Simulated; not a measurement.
# What PBE and CCSD(T) cost for CH7FO2Si2

CH7FO2Si2 (SMILES O[SiH](O)C[SiH2]F) has 13 atoms, and is taken here as neutral and with spin multiplicity 1. A run at the CCSD(T)/def2-TZVPP level (306 basis functions) needed 6.0 s, on one NVIDIA H100 GPU and 2 threads of an AMD EPYC 7R13 (Zen 3). Every run below took under ten seconds.

Neighbour distances include: Si–F 1.62 Å, Si–O 1.64 Å, Si–C 1.85 to 1.86 Å, Si–H 1.48 to 1.49 Å. Single points, computed with an electronic-structure code. Each run used one NVIDIA H100 GPU and 2 threads of an AMD EPYC 7R13 (Zen 3).

| Method | Basis | Energy (hartree) | Correlation energy (hartree) | HOMO–LUMO gap (eV) | Dipole (D) | Wall time | Notes |
| --- | --- | --- | --- | --- | --- | --- | --- |
| PBE-D4 | def2-TZVPP (306 functions) | −871.32159 | – | 6.13 | 0.86 | 2.2 s | also forces |
| r²SCAN-D4 | def2-TZVPP (306 functions) | −871.74684 | – | 6.92 | 0.89 | 2.6 s | also forces |
| B3LYP-D4 | def2-TZVPP (306 functions) | −871.99745 | – | 8.02 | 0.98 | 2.5 s | also forces |
| PBE0-D4 | def2-TZVPP (306 functions) | −871.38959 | – | 8.46 | – | 2.0 s |  |
| ωB97X-V | def2-TZVPP (306 functions) | −871.74756 | – | 12.91 | – | 3.2 s |  |
| B2PLYP | def2-TZVPP (306 functions) | −871.50919 | – | – | – | 2.7 s | 14 frozen orbitals |
| MP2 | def2-QZVPP (578 functions) | −870.60203 | −1.24260 | – | – | 6.5 s | 14 frozen orbitals |
| CCSD(T) | def2-TZVPP (306 functions) | −870.55469 | −1.22816 | – | – | 6.0 s | 14 frozen orbitals |

No ratio to PBE-D4/def2-TZVPP is drawn for the higher levels, because of different settings or a GPU on a shared host.

The CCSD(T)/def2-TZVPP run was launched with `dft run in.yaml --threads 2 --pin off --events-out ev --progress --plain --max-ram 22528MiB --backend cuda --devices 0, --max-vram 18GiB`.

Times are wall-clock times, each measured once on a host shared with other jobs, which makes it rough. Other jobs may have used the GPU too. The program was a development build of December 2026, and later builds may differ in speed. Unless noted, its times include a search for a lower state from other starts. Results belong to these settings; their convergence is not shown here.
